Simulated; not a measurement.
# The cost of calculations on TiTlO3

The system is a crystal of composition TiTlO3. A run at the r²SCAN level (10 atoms, 10×10×10 k mesh) finished in 2.7 min, on 1 thread of an AMD EPYC 9R45 (Zen 5). Every run below took under five minutes.

Cell: 10 atoms, space group I4/mcm, edges of 5.578 Å, angles of 120.1°, 120.1° and 89.8°, 12.25 Å³ per atom. Single points with forces, stress, bands on a path, DOS, Bader charges, populations and fields on a grid, run with an electronic-structure code. Settings: a 10×10×10 k mesh; no spin polarisation. Each run used 1 thread of an AMD EPYC 9R45 (Zen 5).
- PBE (plane waves to 420 eV with PAW): 2.0 min; no gap, pressure 0.0 GPa
- r²SCAN (plane waves to 500 eV with PAW): 2.7 min; no gap, pressure −5.0 GPa

No cost ratio is given, since the runs differ in settings.

The r²SCAN run was launched with `dft run input.yaml --threads 1 --pin off --max-ram 2560MiB --backend cpu --events-out ev --progress --plain --runs-dir out`.

Each time is the wall time of a single run on a host shared with other jobs, which makes it rough. The times of the program are those of a development build of December 2026. The results hold for the settings shown, and need not be converged.
